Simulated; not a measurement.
# How long does r²SCAN take for RuIr3?

The system is a crystal of composition RuIr3. A relaxation of cell and atoms at the r²SCAN level (4 atoms, 16×16×16 k mesh) needed 2.4 min, on 4 threads of an Arm Neoverse V1.

Starting cell: 4 atoms, space group I4/mmm, edges of 4.721 Å, angles of 131.8°, 131.8° and 70.5°, 14.31 Å³ per atom. Relaxations of cell and atoms, computed with an electronic-structure code. Settings: a 16×16×16 k mesh; no spin polarisation.

| Method | Basis | Relaxed volume (Å³/atom) | Gap (eV) | Wall time | Hardware | Notes |
| --- | --- | --- | --- | --- | --- | --- |
| PBE | PAW, 420 eV | 14.30 | none | 2.5 min | 1 thread, Arm Neoverse V2 | also fields on a grid |
| r²SCAN | PAW, 500 eV | 14.02 | none | 2.4 min | 4 threads, Arm Neoverse V1 |  |

No cost ratio is given, since the runs differ in hardware and settings.

The r²SCAN run was launched with `dft run input.yaml --threads 4 --pin off --max-ram 8192MiB --backend cpu --events-out ev --progress --plain --runs-dir out`.

Times are wall-clock times, each measured once on a host shared with other jobs, which makes it rough. The times of the program are those of a development build of December 2026. Results belong to these settings; their convergence is not shown here.
